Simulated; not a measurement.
# AlSi2SbH: results and run times by method

AlSi2SbH has 5 atoms, and is taken here with a charge of +1 and with spin multiplicity 1. A run at the r²SCAN-D4/def2-SVP level (85 basis functions) finished in 1.6 s, on 1 thread of an Intel Xeon 6975P-C (Granite Rapids). Every run below took under ten seconds.

Neighbour distances: Si–Sb 2.48 Å, Si–Si 2.32 Å, Al–Si 2.39 to 2.61 Å, Al–H 1.61 Å. Single points, computed with an electronic-structure code. Hardware for each run: 1 thread of an Intel Xeon 6975P-C (Granite Rapids).

| Method | Basis | Energy (hartree) | HOMO–LUMO gap (eV) | Wall time | Notes |
| --- | --- | --- | --- | --- | --- |
| r²SCAN-D4 | def2-SVP (85 functions) | −1061.69157 | 0.33 | 1.6 s | no search from other starts; core potential |
| HF | STO-3G (55 functions) | −7061.86246 | – | 2.3 s |  |

No ratio is drawn from the two times, since the runs differ in settings.

The r²SCAN-D4/def2-SVP run was launched with `dft run input.yaml --threads 1 --pin off --max-ram 2610MiB --events-out events.jsonl --progress --plain --runs-dir runs`.

Each time is the wall time of a single run on a shared host, where other jobs can slow it. The times of the program are those of a development build of December 2026. Unless noted, its times include a search for a lower state from other starts. The results hold for the settings shown, and need not be converged.
